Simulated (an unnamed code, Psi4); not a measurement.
# What BLYP and CCSD(T) cost for AlH2SeF

AlH2SeF (SMILES [F][AlH][SeH]) has 5 atoms, and is taken here as neutral and with spin multiplicity 1. A run at the CCSD(T)/def2-QZVPP level (276 basis functions) finished in 9.5 s in the unnamed code, on one NVIDIA H100 GPU and 2 threads of an AMD EPYC 7R13 (Zen 3).

Neighbour distances: Al–Se 2.30 Å, Al–F 1.65 Å, Se–H 1.47 Å, Al–H 1.57 Å. Single points, run with the unnamed code.

| Method | Basis | Energy (hartree) | Correlation energy (hartree) | HOMO–LUMO gap (eV) | Dipole (D) | Wall time | Hardware | Notes |
| --- | --- | --- | --- | --- | --- | --- | --- | --- |
| BLYP-D4 | def2-TZVPP (149 functions) | −2745.23550 | – | 4.65 | – | 1.6 s | 2 threads, AMD EPYC 7R13 (Zen 3) |  |
| revPBE-D4 | def2-TZVPP (149 functions) | −2744.91542 | – | 4.77 | – | 1.5 s | 2 threads, AMD EPYC 7R13 (Zen 3) |  |
| B97M-V | def2-TZVPP (149 functions) | −2744.66626 | – | 5.20 | – | 5.5 s | 2 threads, AMD EPYC 7R13 (Zen 3) |  |
| r²SCAN-D4 | def2-TZVPP (149 functions) | −2745.11927 | – | 5.32 | 1.63 | 3.5 s | 2 threads, AMD EPYC 7R13 (Zen 3) | also forces |
| HSE06-D4 | def2-TZVPP (149 functions) | −2744.69613 | – | 5.82 | – | 1.6 s | 2 threads, AMD EPYC 7R13 (Zen 3) |  |
| PBE0-D4 | def2-TZVPP (149 functions) | −2744.70346 | – | 6.58 | – | 2.0 s | 2 threads, AMD EPYC 7R13 (Zen 3) |  |
| r²SCAN0-D4 | def2-TZVPP (149 functions) | −2745.09402 | – | 6.96 | – | 2.9 s | 2 threads, AMD EPYC 7R13 (Zen 3) |  |
| PBE-QIDH | def2-TZVPP (149 functions) | −2744.28698 | – | – | – | 3.0 s | 2 threads, AMD EPYC 7R13 (Zen 3) | 15 frozen orbitals |
| RPA@PBE | def2-TZVPP (149 functions) | −2743.43437 | −0.93809 | – | – | 2.1 s | 2 threads, AMD EPYC 7R13 (Zen 3) | 15 frozen orbitals |
| CCSD(T) | def2-TZVPP (149 functions) | −2743.17923 | −0.63791 | – | – | 4.8 s | 1 × NVIDIA H100 + 2 threads, AMD EPYC 7R13 (Zen 3) | 15 frozen orbitals |
| CCSD(T) | def2-QZVPP (276 functions) | −2743.55437 | −0.95335 | – | – | 9.5 s | 1 × NVIDIA H100 + 2 threads, AMD EPYC 7R13 (Zen 3) | 15 frozen orbitals |

With matching settings and hardware, PBE-QIDH/def2-TZVPP took about 1.9 times as long as HSE06-D4/def2-TZVPP, and RPA@PBE/def2-TZVPP about 1.3 times. No ratio to HSE06-D4/def2-TZVPP is drawn for CCSD(T)/def2-TZVPP or CCSD(T)/def2-QZVPP, since the runs differ in hardware or settings.

Neighbour distances: Al–Se 2.30 Å, Al–F 1.65 Å, Se–H 1.47 Å, Al–H 1.57 Å. Single points, run with Psi4 1.11. Settings: aug-cc-pVDZ (104 functions).

| Method | Energy (hartree) | Correlation energy (hartree) | HOMO–LUMO gap (eV) | Dipole (D) | Notes |
| --- | --- | --- | --- | --- | --- |
| HF | −2742.46925 | – | 10.88 | 1.90 | also forces |
| ωB97M-V | −2744.94721 | – | 9.97 | 1.75 |  |
| B2PLYP | −2744.52119 | – | – | – | 15 frozen orbitals; density fitting for correlation |
| MP2 | −2742.88438 | −0.41513 | – | – | 15 frozen orbitals |
| CCSD(T) | −2742.92082 | −0.45157 | – | – | 15 frozen orbitals |

MP2 gives 92 % of the correlation energy of CCSD(T).

The CCSD(T)/def2-QZVPP run was launched with `dft run in.yaml --threads 2 --pin off --events-out ev --progress --plain --max-ram 22528MiB --backend cuda --devices 0, --max-vram 18GiB`.

Each time is the wall time of a single run on a shared host, where other jobs can slow it. Other jobs may have used the GPU too. The times of the unnamed code are those of a development build of December 2026. Unless noted, its times include a search for a lower state from other starts. The results hold for the settings shown, and need not be converged.
